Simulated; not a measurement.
# C5H12O2S at 11 levels of theory: results, times and hardware

C5H12O2S (SMILES CC(C)(C)S(C)(=O)=O) has 20 atoms, and is taken here as neutral and with spin multiplicity 1. A run at the CCSD(T)/def2-TZVPP level (427 basis functions) finished in 29 s, on one NVIDIA H100 GPU and 2 threads of an AMD EPYC 7R13 (Zen 3). Every run below took under a minute.

Neighbour distances: S–O 1.44 Å, C–S 1.77 to 1.82 Å, C–C 1.52 to 1.53 Å, C–H 1.09 Å. Single points, run with an electronic-structure code. Hardware for each run: one NVIDIA H100 GPU and 2 threads of an AMD EPYC 7R13 (Zen 3).

| Method | Basis | Energy (hartree) | Correlation energy (hartree) | HOMO–LUMO gap (eV) | Dipole (D) | Wall time | Notes |
| --- | --- | --- | --- | --- | --- | --- | --- |
| LDA | def2-TZVPP (427 functions) | −742.25825 | – | 6.62 | – | 3.1 s |  |
| revPBE-D4 | def2-TZVPP (427 functions) | −746.42580 | – | 6.69 | – | 3.0 s |  |
| B97M-V | def2-TZVPP (427 functions) | −746.41696 | – | 7.16 | – | 5.0 s |  |
| r²SCAN-D4 | def2-TZVPP (427 functions) | −746.34208 | – | 7.59 | 4.28 | 5.5 s | also forces |
| HSE06-D4 | def2-TZVPP (427 functions) | −745.99990 | – | 8.06 | – | 3.2 s |  |
| PBE0-D4 | def2-TZVPP (427 functions) | −746.02761 | – | 8.83 | – | 3.2 s |  |
| ωB97X-V | def2-TZVPP (427 functions) | −746.38926 | – | 13.02 | – | 4.1 s |  |
| B2PLYP | def2-TZVPP (427 functions) | −746.13467 | – | – | – | 4.0 s | 12 frozen orbitals |
| MP2 | def2-QZVPP (829 functions) | −745.40692 | −1.66419 | – | – | 13 s | 12 frozen orbitals |
| RPA@PBE | def2-TZVPP (427 functions) | −746.11412 | −2.50110 | – | – | 3.6 s | 12 frozen orbitals |
| CCSD(T) | def2-TZVPP (427 functions) | −745.38654 | −1.67363 | – | – | 29 s | 12 frozen orbitals |

No ratio to LDA/def2-TZVPP is drawn for the higher levels, because of different settings or a GPU on a shared host.

The CCSD(T)/def2-TZVPP run was launched with `dft run in.yaml --threads 2 --pin off --events-out ev --progress --plain --max-ram 22528MiB --backend cuda --devices 0, --max-vram 18GiB`.

Each time is the wall time of a single run on a shared host, where other jobs can slow it. Other jobs may have used the GPU too. The times of the program are those of a development build of December 2026. Unless noted, its times include a search for a lower state from other starts. The results hold for the settings shown, and need not be converged.
